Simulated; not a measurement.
# How long does r²SCAN take for C5H7ClOS?

C5H7ClOS (SMILES O=S1C=C(Cl)CCC1) has 15 atoms, and is taken here as neutral and with spin multiplicity 1. A run at the r²SCAN-D4/def2-SVP level (155 basis functions) finished in 2.7 s, on 4 threads of an Arm Neoverse V1. Every run below took under ten seconds.

Neighbour distances include: S–O 1.46 Å, C–Cl 1.75 Å, C–S 1.82 to 1.85 Å, C–C 1.32 to 1.53 Å. Single points, computed with an electronic-structure code. Each run used 4 threads of an Arm Neoverse V1.
- r²SCAN-D4 (def2-SVP, 155 functions; no search from other starts): 2.7 s; energy −1127.61477 hartree
- HF (STO-3G, 55 functions): 0.28 s; energy −1112.51585 hartree

No cost ratio is given, since the runs differ in settings.

The r²SCAN-D4/def2-SVP run was launched with `dft run input.yaml --threads 4 --pin off --max-ram 7830MiB --events-out events.jsonl --progress --plain --runs-dir runs`.

Each time is the wall time of a single run on a host shared with other jobs, which makes it rough. The program was a development build of December 2026, and later builds may differ in speed. Unless noted, its times include a search for a lower state from other starts. Results belong to these settings; their convergence is not shown here.
